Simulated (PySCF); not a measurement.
# C3H4BF5: results and run times by method

C3H4BF5 (SMILES FB(F)CCC(F)(F)F) has 13 atoms, and is taken here as neutral and with spin multiplicity 1. An NMR calculation at the PBE0/pcSseg-1 level (173 basis functions) needed 22 s in PySCF, on 1 thread of an Arm Neoverse V1. Every run below took under a minute.

Neighbour distances include: C–F 1.34 Å, B–F 1.32 Å, C–C 1.51 to 1.52 Å, B–C 1.56 Å. NMR calculations, run with PySCF 2.14.0 (with in-house routines). Settings: pcSseg-1 (173 functions); density fitting. Hardware for each run: 1 thread of an Arm Neoverse V1.
- KT2: 29 s; mean C shielding 126.8 ppm, mean H shielding 29.67 ppm, HOMO–LUMO gap 7.57 eV
- PBE0 (continuum solvent, methanol): 22 s; mean C shielding 128.3 ppm, mean H shielding 29.51 ppm, HOMO–LUMO gap 10.18 eV

No cost ratio is given, since the runs differ in settings.

Each time is the wall time of a single run on a host shared with other jobs, which makes it rough. Results belong to these settings; their convergence is not shown here.
